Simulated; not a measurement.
# The cost of calculations on CH7BiO

CH7BiO has 10 atoms, and is taken here as neutral and with spin multiplicity 1. A run at the MP2/def2-SVPD level finished in 16 s, on 1 thread of an Arm Neoverse N1. Every run below took under a minute.

Neighbour distances: C–Bi 2.28 Å, Bi–H 1.80 Å, O–H 0.96 Å, C–H 1.10 Å. No bond of normal length joins CH5Bi and H2O, which come within 2.16 Å. Single point with forces, computed with an electronic-structure code. Settings: def2-SVPD; core potential. PBE0-D4 took 6.9 s on 1 thread of an Arm Neoverse V1. Result: energy −331.92962 hartree, dipole 2.71 D.

Another geometry was used too. Neighbour distances: C–Bi 2.28 Å, Bi–H 1.78 Å, O–H 0.96 Å, C–H 1.10 Å. No bond of normal length joins CH5Bi and H2O, which come within 2.99 Å. Single point with forces, run with an electronic-structure code. Settings: def2-SVPD; core potential. MP2 took 16 s on 1 thread of an Arm Neoverse N1. Result: energy −330.75133 hartree, correlation energy −0.51661 hartree.

The MP2 run was launched with `dft run input.yaml --threads 1 --pin off --max-ram 2560MiB --backend cpu --events-out ev --progress --plain --runs-dir out`.

Times are wall-clock times, each measured once on a shared host, where other jobs can slow it. The program was a development build of December 2026, and later builds may differ in speed. Unless noted, its times include a search for a lower state from other starts. Results belong to these settings; their convergence is not shown here.
